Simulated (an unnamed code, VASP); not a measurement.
How long does HSE06 take for BeCu2SiS4?

The system is a crystal of composition BeCu2SiS4. A run at the HSE06 level (8 atoms, 4×4×4 k mesh) took 2.1 min in the unnamed code, on one NVIDIA H100 GPU and 2 threads of an AMD EPYC 7R13 (Zen 3).

Cell: 8 atoms, space group I-42m, edges of 6.372 Å, angles of 133.7°, 133.7° and 67.5°, 16.60 Å³ per atom. Single points with forces, stress and bands on a path, run with the unnamed code. Settings: no spin polarisation.

Method  Basis        k mesh  Gap (eV)  Pressure (GPa)  Largest force (eV/Å)  Wall time  Hardware                                            Notes
PBE     PAW, 420 eV  8×8×8   1.56      2.0             0.171                 18 s       2 threads, AMD EPYC 7R13 (Zen 3)
r²SCAN  PAW, 500 eV  8×8×8   1.86      0.0             0.001                 26 s       2 threads, AMD EPYC 7R13 (Zen 3)                    also fields on a grid
HSE06   PAW, 420 eV  4×4×4   2.71      0.9             0.303                 2.1 min    1 × NVIDIA H100 + 2 threads, AMD EPYC 7R13 (Zen 3)  also fields on a grid
PBE0    PAW, 420 eV  4×4×4   3.42      0.8             0.309                 2.1 min    1 × NVIDIA H100 + 2 threads, AMD EPYC 7R13 (Zen 3)  also fields on a grid

No ratio to PBE is drawn for r²SCAN, HSE06 or PBE0, since the runs differ in hardware or settings.

Starting cell: 8 atoms, space group I-42m, edges of 6.417 Å, angles of 133.8°, 133.8° and 67.4°, 16.92 Å³ per atom. Relaxation of cell and atoms, run with VASP 6.6.1. Settings: plane waves to 600 eV with PAW (Be, Cu, S, Si); a 6×6×6 k mesh; no spin polarisation; r²SCAN with 1 MPI rank on an AMD EPYC (Zen 5). Result: relaxed volume 16.60 Å³/atom, gap 1.89 eV.

r²SCAN includes a first step with PBE.

Each step of the r²SCAN (VASP) run was launched with:
    mpirun -np 1 vasp_std > vasp.out

Times are wall-clock times, each measured once on a host shared with other jobs, which makes it rough. Other jobs may have used the GPU too. The unnamed code was a development build of December 2026, and later builds may differ in speed. Gaps are read on the k mesh, which can miss the band edges. Results belong to these settings; their convergence is not shown here.
